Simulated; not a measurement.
# The cost of calculations on C5H7ClO2

C5H7ClO2 (SMILES O=CC1COCC1Cl) has 15 atoms, and is taken here as neutral and with spin multiplicity 1. A run at the CCSD(T)/def2-SVP level (151 basis functions) took 87 s, on 2 threads of an Arm Neoverse V1.

Neighbour distances: C–Cl 1.80 Å, C–O 1.20 to 1.41 Å, C–C 1.51 to 1.53 Å, C–H 1.10 to 1.12 Å. Single points, computed with an electronic-structure code. Each run used 2 threads of an Arm Neoverse V1.

| Method | Basis | Energy (hartree) | Correlation energy (hartree) | Wall time | Notes |
| --- | --- | --- | --- | --- | --- |
| MP2 | def2-TZVPP (357 functions) | −804.23565 | −1.47354 | 23 s | 12 frozen orbitals |
| CCSD(T) | def2-SVP (151 functions) | −803.48066 | −1.27249 | 87 s | 12 frozen orbitals |

No cost ratio is given, since the runs differ in settings.

Another geometry was used too. Neighbour distances: C–Cl 1.78 Å, C–O 1.20 to 1.40 Å, C–C 1.51 to 1.55 Å, C–H 1.09 to 1.11 Å. Single point, computed with an electronic-structure code. Settings: def2-SVP (151 functions); no search from other starts. r²SCAN-D4 took 4.8 s on 2 threads of an Arm Neoverse V1. Result: energy −804.74228 hartree, HOMO–LUMO gap 4.40 eV.

The CCSD(T)/def2-SVP run was launched with `dft run input.yaml --threads 2 --pin off --max-ram 5220MiB --events-out events.jsonl --progress --plain --runs-dir runs`.

Each time is the wall time of a single run on a shared host, where other jobs can slow it. The times of the program are those of a development build of December 2026. Unless noted, its times include a search for a lower state from other starts. Results belong to these settings; their convergence is not shown here.
